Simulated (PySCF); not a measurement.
# How long does TPSSh take for CeH2O2?

CeH2O2 has 5 atoms, and is taken here with a charge of +1 and with spin multiplicity 1. A run at the TPSSh level (71 basis functions) took 3.5 s in PySCF, on 2 threads of an Arm Neoverse V1, building on an earlier run. Every run below took under ten seconds.

Neighbour distances: Ce–O 2.05 Å, O–H 0.96 Å. Single points with forces, computed with PySCF 2.14.0. Settings: Ce lcecp-1-SVP with ECP47, O def2-SVP, H def2-SVP (71 functions); density fitting; one f electron in the core, outside the multiplicity; started from an earlier run. Each one ran with 2 threads of an Arm Neoverse V1.
- HF: 1.3 s; energy −182.49444 hartree, HOMO–LUMO gap 12.94 eV
- TPSSh: 3.5 s; energy −183.66868 hartree, HOMO–LUMO gap 5.69 eV

No cost ratio is given, because of a start from an earlier run.

The TPSSh run was launched with `OMP_NUM_THREADS=2 python run.py`.

Each time is the wall time of a single run on a host shared with other jobs, which makes it rough. The results hold for the settings shown, and need not be converged.
